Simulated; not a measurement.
# How long does r²SCAN take for Ta8C4N4?

The system is an interface cell of composition Ta8C4N4. A relaxation of the atoms and part of the cell at the r²SCAN level (16 atoms, 12×12×2 k mesh) took 17 min, on 2 threads of an Arm Neoverse V1.

Starting cell: 16 atoms, edges of 3.109, 3.109 and 25.079 Å, angles of 90°, 60.3° and 120°. Relaxation of the atoms and part of the cell, computed with an electronic-structure code. Further output: populations and fields on a grid. Settings: plane waves to 500 eV with PAW; a 12×12×2 k mesh; no spin polarisation. r²SCAN took 17 min on 2 threads of an Arm Neoverse V1. Result: no gap.

Another structure of this composition, at the start: 16 atoms, edges of 3.139, 3.139 and 24.825 Å, angles of 90°, 59.6° and 120°. Relaxation of the atoms and part of the cell, computed with an electronic-structure code. Further output: populations. Settings: plane waves to 420 eV with PAW; a 12×12×2 k mesh; no spin polarisation. PBEsol took 8.1 min on 2 threads of an Arm Neoverse V2. Result: no gap.

The r²SCAN run was launched with `dft run input.yaml --threads 2 --pin off --max-ram 5120MiB --backend cpu --events-out ev --progress --plain --runs-dir out`.

Times are wall-clock times, each measured once on a shared host, where other jobs can slow it. The program was a development build of December 2026, and later builds may differ in speed. The results hold for the settings shown, and need not be converged.
